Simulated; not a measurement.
# Timings for C4N4O4Si: PBE, B3LYP and more

C4N4O4Si has 13 atoms, and is taken here with a charge of +1 and with spin multiplicity 2. A run at the B3LYP-D4/def2-TZVP level (409 basis functions) finished in 3.5 s, on one NVIDIA H100 GPU and 2 threads of an AMD EPYC 7R13 (Zen 3), building on an earlier run. Every run below took under a minute.

Neighbour distances: Si–N 1.70 Å, C–O 1.17 Å, C–N 1.20 Å. Single points, run with an electronic-structure code. Settings: def2-TZVP (409 functions); unrestricted; no search from other starts; density fitting. Each one ran with one NVIDIA H100 GPU and 2 threads of an AMD EPYC 7R13 (Zen 3).
- PBE-D4 (started from an earlier run): 4.8 s; energy −961.11281 hartree
- B3LYP-D4 (started from an earlier run): 3.5 s; energy −961.97294 hartree
- PBE0-D4: 6.0 s; energy −961.07805 hartree

No ratio to PBE-D4 is drawn for B3LYP-D4 or PBE0-D4, because of different settings or a start from an earlier run.

The starting geometry is the same as above. Geometry optimisation, run with an electronic-structure code. Settings: def2-SVP (186 functions); unrestricted; no search from other starts. r²SCAN-D4 took 10 s on one NVIDIA H100 GPU and 2 threads of an AMD EPYC 7R13 (Zen 3). Result: energy −960.70483 hartree.

The B3LYP-D4/def2-TZVP run was launched with `dft run in.yaml --threads 2 --pin off --events-out ev --progress --plain --max-ram 31744MiB --backend cuda --devices 0, --max-vram 18GiB`.

Each time is the wall time of a single run on a host shared with other jobs, which makes it rough. Other jobs may have used the GPU too. The times of the program are those of a development build of December 2026. The results hold for the settings shown, and need not be converged.
